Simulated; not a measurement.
# The cost of calculations on TiH4

TiH4 has 5 atoms, and is taken here with a charge of +1 and with spin multiplicity 2. A run at the CCSD(T)/def2-TZVPP level (120 basis functions) finished in 15 s, on 4 threads of an Arm Neoverse V1, building on an earlier run.

Neighbour distances: Ti–H 1.98 Å. Single points, computed with an electronic-structure code. Settings: unrestricted.

| Method | Basis | Energy (hartree) | Correlation energy (hartree) | Wall time | Hardware | Notes |
| --- | --- | --- | --- | --- | --- | --- |
| PBE | def2-TZVPP (120 functions) | −851.22946 | – | 17 s | 1 × NVIDIA H100 + 2 threads, AMD EPYC 7R13 (Zen 3) |  |
| r²SCAN | def2-TZVPP (120 functions) | −851.43454 | – | 34 s | 1 × NVIDIA H100 + 2 threads, AMD EPYC 7R13 (Zen 3) | also forces |
| HF | def2-TZVPP (120 functions) | −850.41851 | – | 67 s | 1 thread, AMD EPYC 7R13 (Zen 3) |  |
| B3LYP | def2-TZVPP (120 functions) | −851.49952 | – | 15 s | 1 × NVIDIA H100 + 2 threads, AMD EPYC 7R13 (Zen 3) |  |
| PBE0 | def2-SVP (51 functions) | −851.14238 | – | 21 s | 1 thread, AMD EPYC 7R13 (Zen 3) |  |
| r²SCANh | def2-TZVPP (120 functions) | −851.42775 | – | 60 s | 1 × NVIDIA H100 + 2 threads, AMD EPYC 7R13 (Zen 3) |  |
| B2PLYP | def2-TZVPP (120 functions) | −851.21245 | – | 24 s | 1 × NVIDIA H100 + 2 threads, AMD EPYC 7R13 (Zen 3) | 9 frozen orbitals |
| RPA@PBE | def2-TZVPP (120 functions) | −850.66094 | −0.27305 | 28 s | 1 × NVIDIA H100 + 2 threads, AMD EPYC 7R13 (Zen 3) | 9 frozen orbitals |

No ratio to PBE/def2-TZVPP is drawn for the higher levels, because of different hardware or settings or searches for a lower state. ⟨S²⟩ of the unrestricted determinant reaches 1.75, against 0.75 for a pure spin state. A busy host probably lengthened several of these runs.

Another geometry was used too. Neighbour distances: Ti–H 1.69 Å. Single points, computed with an electronic-structure code. Settings: unrestricted; no search from other starts; started from an earlier run. Each one ran with 4 threads of an Arm Neoverse V1.

| Method | Basis | Energy (hartree) | Correlation energy (hartree) | Wall time | Notes |
| --- | --- | --- | --- | --- | --- |
| PBE-D4 | def2-TZVP (69 functions) | −851.11364 | – | 1.2 s |  |
| CCSD(T) | def2-TZVPP (120 functions) | −850.68514 | −0.45559 | 15 s | 5 frozen orbitals |

No ratio is drawn from the two times, since the runs differ in settings. ⟨S²⟩ of the unrestricted determinant reaches 1.49, against 0.75 for a pure spin state. The T1 diagnostic reaches 0.087, so coupled cluster is less dependable here than usual.

The CCSD(T)/def2-TZVPP run was launched with `dft run in.yaml --threads 4 --pin off --events-out ev --progress --plain --max-ram 3916MiB`.

Times are wall-clock times, each measured once on a shared host, where other jobs can slow it. Other jobs may have used the GPU too. The times of the program are those of a development build of December 2026. Unless noted, its times include a search for a lower state from other starts. The results hold for the settings shown, and need not be converged.
